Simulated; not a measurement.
# ZrGa46O72: results and run times by method

The system is a supercell of composition ZrGa46O72 with a charge of −1 per cell. A run at the HSE06 level (119 atoms, 1×1×1 shifted k mesh) finished in 4.4 min, on one NVIDIA GB300 GPU and 8 threads of an Arm Neoverse V2. Every run below took under five minutes.

Cell: 119 atoms, edges of 12.277, 9.142 and 11.621 Å, angles of 90°, 103.7° and 90°, 10.65 Å³ per atom. Single point with forces, populations and analysis of states, computed with an electronic-structure code. Settings: plane waves to 420 eV with PAW; a 1×1×1 shifted k mesh; spin-polarised; symmetry off. HSE06 took 4.4 min on one NVIDIA GB300 GPU and 8 threads of an Arm Neoverse V2. Result: gap 0.58 eV, largest force 0.448 eV/Å, net moment 1.00 μB.

Starting cell: 119 atoms, edges of 12.277, 9.142 and 11.621 Å, angles of 90°, 103.7° and 90°, 10.65 Å³ per atom. Its atoms' positions may differ from those above. Relaxation of the atoms, run with an electronic-structure code. Further output: populations. Settings: plane waves to 420 eV with PAW; a 1×1×1 shifted k mesh; spin-polarised; symmetry off. PBEsol took 75 s on one NVIDIA GB300 GPU and 8 threads of an Arm Neoverse V2. Result: gap 0.06 eV, net moment 1.00 μB.

The HSE06 run was launched with `dft run in.yaml --threads 8 --pin off --max-ram 118750MiB --runs-dir r --events-out ev --progress --plain --backend cuda --devices 0,`.

Each time is the wall time of a single run on a host shared with other jobs, which makes it rough. Other jobs may have used the GPU too. The program was a development build of December 2026, and later builds may differ in speed. With spin, its times can include a search for a lower state. Gaps lie between the cell's highest filled and lowest empty level on the k mesh. The results hold for the settings shown, and need not be converged.
